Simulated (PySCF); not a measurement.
# C5H6F3N at 2 levels of theory: results, times and hardware

C5H6F3N (SMILES FC(F)F.c1cc[nH]c1) has 15 atoms, and is taken here as neutral and with spin multiplicity 1. An NMR calculation at the PBE0/pcSseg-1 level (183 basis functions) finished in 1.9 min in PySCF, on 1 thread of an Intel Xeon at 2.5 GHz. Every run below took under five minutes.

Neighbour distances include: C–F 1.33 Å, C–N 1.36 Å, C–C 1.37 to 1.41 Å, N–H 1.01 Å. No bond of normal length joins C4H5N and CHF3, which come within 2.55 Å. TDDFT calculation with polarisability, computed with PySCF 2.14.0 (with in-house routines). Settings: jun-cc-pV(D+d)Z (192 functions); density fitting. ωB97X-D (1 singlet and 4 triplets; Tamm–Dancoff) took 1.7 min on 1 thread of an Intel Xeon at 2.5 GHz. Result: lowest singlet excitation 5.92 eV, HOMO–LUMO gap 9.74 eV.

The geometry is the same as above. NMR calculation with field gradients, computed with PySCF 2.14.0 (with in-house routines). Settings: pcSseg-1 (183 functions); density fitting. PBE0 took 1.9 min on 1 thread of an Intel Xeon at 2.5 GHz. Result: mean C shielding 68.0 ppm, mean H shielding 25.07 ppm, HOMO–LUMO gap 7.31 eV.

Times are wall-clock times, each measured once on a host shared with other jobs, which makes it rough. The results hold for the settings shown, and need not be converged.
